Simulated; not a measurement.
# Timings for CH2Al2F: HF and r²SCAN

CH2Al2F (SMILES [F][Al+][CH-][AlH+]) has 6 atoms, and is taken here with a charge of +1 and with spin multiplicity 1. A run at the r²SCAN-D4/def2-SVP level (74 basis functions) took 2.3 s, on 1 thread of an AMD EPYC 7R43 (Zen 3). Every run below took under ten seconds.

Neighbour distances: Al–F 1.63 Å, Al–C 1.93 to 1.94 Å, Al–H 1.56 Å, C–H 1.12 Å. Single points, run with an electronic-structure code. Hardware for each run: 1 thread of an AMD EPYC 7R43 (Zen 3).
- r²SCAN-D4 (def2-SVP, 74 functions; no search from other starts): 2.3 s; energy −623.34964 hartree, HOMO–LUMO gap 3.36 eV
- HF (STO-3G, 30 functions): 0.22 s; energy −614.41845 hartree

No cost ratio is given, since the runs differ in settings.

The r²SCAN-D4/def2-SVP run was launched with `dft run input.yaml --threads 1 --pin off --max-ram 2610MiB --events-out events.jsonl --progress --plain --runs-dir runs`.

Each time is the wall time of a single run on a host shared with other jobs, which makes it rough. The program was a development build of December 2026, and later builds may differ in speed. Unless noted, its times include a search for a lower state from other starts. The results hold for the settings shown, and need not be converged.
